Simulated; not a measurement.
# What LC-ωPBE and HSE06 cost for GeSiH5OCl

GeSiH5OCl has 9 atoms, and is taken here with a charge of −1 and with spin multiplicity 2. A run at the HSE06/def2-TZVPD level (228 basis functions) took 95 s, on 4 threads of an Arm Neoverse V2.

Neighbour distances include: Ge–Cl 2.15 Å, Ge–O 1.76 Å, Si–O 1.64 Å, Ge–H 1.53 Å. Single points with forces, computed with an electronic-structure code. Settings: unrestricted. Hardware for each run: 4 threads of an Arm Neoverse V2.

| Method | Basis | Energy (hartree) | Wall time |
| --- | --- | --- | --- |
| HSE06 | def2-TZVPD (228 functions) | −2904.41290 | 95 s |
| LC-ωPBE | def2-SVPD (152 functions) | −2903.89506 | 22 s |

No ratio is drawn from the two times, since the runs differ in settings.

The HSE06/def2-TZVPD run was launched with `dft run in.yaml --threads 4 --pin off --events-out ev --progress --plain --max-ram 10444MiB`.

Each time is the wall time of a single run on a shared host, where other jobs can slow it. The program was a development build of December 2026, and later builds may differ in speed. Unless noted, its times include a search for a lower state from other starts. The results hold for the settings shown, and need not be converged.
